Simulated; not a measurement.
# The cost of calculations on Al2SiH2OCl

Al2SiH2OCl has 7 atoms, and is taken here as neutral and with spin multiplicity 2. A run at the r²SCAN-D4/def2-SVP level (96 basis functions) took 4.5 s, on 2 threads of an Intel Xeon Platinum 8259CL (Cascade Lake). Every run below took under ten seconds.

Neighbour distances include: Al–Cl 2.05 Å, Al–Si 2.55 Å, Al–Al 2.51 Å, Si–O 1.64 Å. Single points, computed with an electronic-structure code. Settings: unrestricted. Each run used 2 threads of an Intel Xeon Platinum 8259CL (Cascade Lake).
- r²SCAN-D4 (def2-SVP, 96 functions; no search from other starts): 4.5 s; energy −1310.44641 hartree
- HF (STO-3G, 43 functions): 1.6 s; energy −1293.25841 hartree

No ratio is drawn from the two times, since the runs differ in settings.

The r²SCAN-D4/def2-SVP run was launched with `dft run input.yaml --threads 2 --pin off --max-ram 4350MiB --events-out events.jsonl --progress --plain --runs-dir runs`.

Times are wall-clock times, each measured once on a host shared with other jobs, which makes it rough. The program was a development build of December 2026, and later builds may differ in speed. Unless noted, its times include a search for a lower state from other starts. Results belong to these settings; their convergence is not shown here.
